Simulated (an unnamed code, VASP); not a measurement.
# TiS2 at 6 levels of theory: results, times and hardware

The system is a slab of composition TiS2. A run at the HSE06 level (3 atoms, 6×6×1 k mesh) took 2.9 min in the unnamed code, on 4 threads of an Arm Neoverse N1.

Cell: 3 atoms, edges of 3.346, 3.346 and 30.584 Å, angles of 90°, 90° and 120°. Single points with forces and stress, computed with the unnamed code. Settings: no spin polarisation.

| Method | Basis | k mesh | Gap (eV) | Largest force (eV/Å) | Wall time | Hardware | Notes |
| --- | --- | --- | --- | --- | --- | --- | --- |
| PBE | PAW, 420 eV | 6×6×1 | 0.81 | 0.168 | 1.5 s | 4 threads, Arm Neoverse V1 | also fields on a grid |
| r²SCAN | PAW, 500 eV | 12×12×1 | 1.03 | 0.001 | 19 s | 4 threads, Arm Neoverse N1 | also bands on a path |
| HSE06 | PAW, 420 eV | 6×6×1 | 1.73 | 0.223 | 2.9 min | 4 threads, Arm Neoverse N1 | also bands on a path and fields on a grid |
| PBE0 | PAW, 420 eV | 6×6×1 | 2.44 | 0.241 | 28 s | 1 × NVIDIA H100 + 2 threads, AMD EPYC 7R13 (Zen 3) | also bands on a path and fields on a grid |

No ratio to PBE is drawn for r²SCAN, HSE06 or PBE0, since the runs differ in hardware and settings. The gap is 0.92 eV wider with HSE06 than with PBE.

The cell is the same as above. Single points with forces and stress, run with VASP 6.6.1. Settings: a 6×6×1 k mesh; no spin polarisation.

| Method | Basis | Gap (eV) | Largest force (eV/Å) | Hardware |
| --- | --- | --- | --- | --- |
| PBE | PAW (S, Ti_sv), 400 eV | 0.81 | 0.176 | 1 MPI rank, Intel Xeon Platinum 8481C (Sapphire Rapids) |
| r²SCAN | PAW (S, Ti_sv), 440 eV | 1.11 | 0.009 | 1 MPI rank, Intel Xeon Platinum 8481C (Sapphire Rapids) |
| r²SCAN0 | PAW (S, Ti_sv), 440 eV | 2.68 | 0.324 | 1 MPI rank, Intel Xeon |

The starting cell is the same as above. Relaxation of the atoms and part of the cell, computed with the unnamed code. Settings: plane waves to 420 eV with PAW; a 6×6×1 k mesh; no spin polarisation. HSE06 took 91 s on one NVIDIA H100 GPU and 2 threads of an AMD EPYC 7R13 (Zen 3). Result: gap 1.70 eV.

Another structure of this composition, at the start: 3 atoms, edges of 3.343, 3.343 and 30.584 Å, angles of 90°, 90° and 120°. Relaxations of the atoms and part of the cell, run with the unnamed code. Settings: a 12×12×1 k mesh; no spin polarisation. Each one ran with one NVIDIA H100 GPU and 2 threads of an AMD EPYC 7R13 (Zen 3).

| Method | Basis | Gap (eV) | Wall time |
| --- | --- | --- | --- |
| PBEsol | PAW, 420 eV | 0.67 | 8.9 s |
| r²SCAN | PAW, 500 eV | 1.03 | 19 s |

No ratio is drawn from the two times, since the runs differ in settings.

The HSE06 (single point) run was launched with `dft run input.yaml --threads 4 --pin off --max-ram 5529MiB --backend cpu --events-out ev --progress --plain --runs-dir out`.

Times are wall-clock times, each measured once on a shared host, where other jobs can slow it. Other jobs may have used the GPU too. The times of the unnamed code are those of a development build of December 2026. Gaps lie between the cell's highest filled and lowest empty level on the k mesh. Results belong to these settings; their convergence is not shown here.
